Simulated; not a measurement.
# Ti2Cd: results and run times by method

The system is a crystal of composition Ti2Cd. A relaxation of cell and atoms at the r²SCAN level (3 atoms, 6×6×6 k mesh) finished in 8.1 s, on 1 thread of an AMD EPYC 9R45 (Zen 5). Every run below took under a minute.

Starting cell: 3 atoms, space group Fm-3m, edges of 4.257 Å, angles of 60°, 18.18 Å³ per atom. Relaxations of cell and atoms, computed with an electronic-structure code. Settings: a 6×6×6 k mesh; no spin polarisation.
- PBE (plane waves to 420 eV with PAW): 11 s on 1 thread of an AMD EPYC 7R43 (Zen 3); relaxed volume 21.71 Å³/atom, no gap
- r²SCAN (plane waves to 500 eV with PAW): 8.1 s on 1 thread of an AMD EPYC 9R45 (Zen 5); relaxed volume 21.39 Å³/atom, no gap

No cost ratio is given, since the runs differ in hardware and settings.

The r²SCAN run was launched with `dft run input.yaml --threads 1 --pin off --max-ram 3072MiB --backend cpu --events-out ev --progress --plain --runs-dir out`.

Times are wall-clock times, each measured once on a shared host, where other jobs can slow it. The program was a development build of December 2026, and later builds may differ in speed. The results hold for the settings shown, and need not be converged.
